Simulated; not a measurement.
# How long does CCSD(T) take for C4H7FGe?

C4H7FGe (SMILES C=C(F)C=[CH][GeH3]) has 13 atoms, and is taken here as neutral and with spin multiplicity 1. A run at the CCSD(T)/def2-SVP level (137 basis functions) needed 1.7 min, on 2 threads of an AMD EPYC (Zen 3). Every run below took under five minutes.

Neighbour distances include: Ge–C 1.95 Å, C–F 1.34 Å, C–C 1.34 to 1.45 Å, Ge–H 1.54 Å. Single points, run with an electronic-structure code. Each run used 2 threads of an AMD EPYC (Zen 3).

| Method | Basis | Energy (hartree) | Correlation energy (hartree) | Wall time | Notes |
| --- | --- | --- | --- | --- | --- |
| MP2 | def2-TZVPP (301 functions) | −2331.54926 | −1.14893 | 34 s | 14 frozen orbitals |
| CCSD(T) | def2-SVP (137 functions) | −2330.86503 | −1.02475 | 1.7 min | 14 frozen orbitals |

No ratio is drawn from the two times, since the runs differ in settings.

Another geometry was used too. Neighbour distances include: Ge–C 1.95 Å, C–F 1.36 Å, C–C 1.33 to 1.44 Å, Ge–H 1.49 to 1.50 Å. Single point, run with an electronic-structure code. Settings: def2-SVP (137 functions); no search from other starts. r²SCAN-D4 took 5.7 s on 2 threads of an AMD EPYC (Zen 3). Result: energy −2332.82882 hartree, HOMO–LUMO gap 4.10 eV.

The CCSD(T)/def2-SVP run was launched with `dft run input.yaml --threads 2 --pin off --max-ram 5220MiB --events-out events.jsonl --progress --plain --runs-dir runs`.

Each time is the wall time of a single run on a host shared with other jobs, which makes it rough. The program was a development build of December 2026, and later builds may differ in speed. Unless noted, its times include a search for a lower state from other starts. Results belong to these settings; their convergence is not shown here.
